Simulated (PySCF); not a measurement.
# C2H8SiTe at 5 levels of theory: results, times and hardware

C2H8SiTe (SMILES CC[Te][SiH3]) has 12 atoms, and is taken here as neutral and with spin multiplicity 1. A run at the CCSD(T)/def2-SVP level (112 basis functions) needed 92 s in PySCF, on 1 thread of an Intel Xeon at 2.7 GHz. Every run below took under five minutes.

Neighbour distances include: Si–Te 2.48 Å, C–Te 2.17 Å, C–C 1.51 Å, Si–H 1.48 to 1.49 Å. Single points, computed with PySCF 2.14.0. Settings: core potential. Each one ran with 1 thread of an Intel Xeon at 2.7 GHz.
- TPSS (def2-SVP, 112 functions; also forces): 82 s; energy −638.33737 hartree, HOMO–LUMO gap 3.87 eV, dipole 1.41 D
- HF (def2-SVP, 112 functions; also forces): 19 s; energy −636.17599 hartree, HOMO–LUMO gap 11.02 eV, dipole 1.49 D
- PBE0 (def2-SVP, 112 functions; also forces): 56 s; energy −638.17683 hartree, HOMO–LUMO gap 5.50 eV, dipole 1.39 D
- B2PLYP (def2-TZVP, 197 functions; 11 frozen orbitals): 2.1 min; energy −638.20238 hartree
- CCSD(T) (def2-SVP, 112 functions; 11 frozen orbitals): 92 s; energy −636.76967 hartree, correlation energy −0.59369 hartree

With matching settings and hardware, PBE0/def2-SVP took about 0.68 times as long as TPSS/def2-SVP. A ratio under one can come from fewer iterations or a quieter host. No ratio to TPSS/def2-SVP is drawn for B2PLYP/def2-TZVP or CCSD(T)/def2-SVP, since the runs differ in settings.

The CCSD(T)/def2-SVP run was launched with `OMP_NUM_THREADS=1 python job.py`.

Times are wall-clock times, each measured once on a host shared with other jobs, which makes it rough. The results hold for the settings shown, and need not be converged.
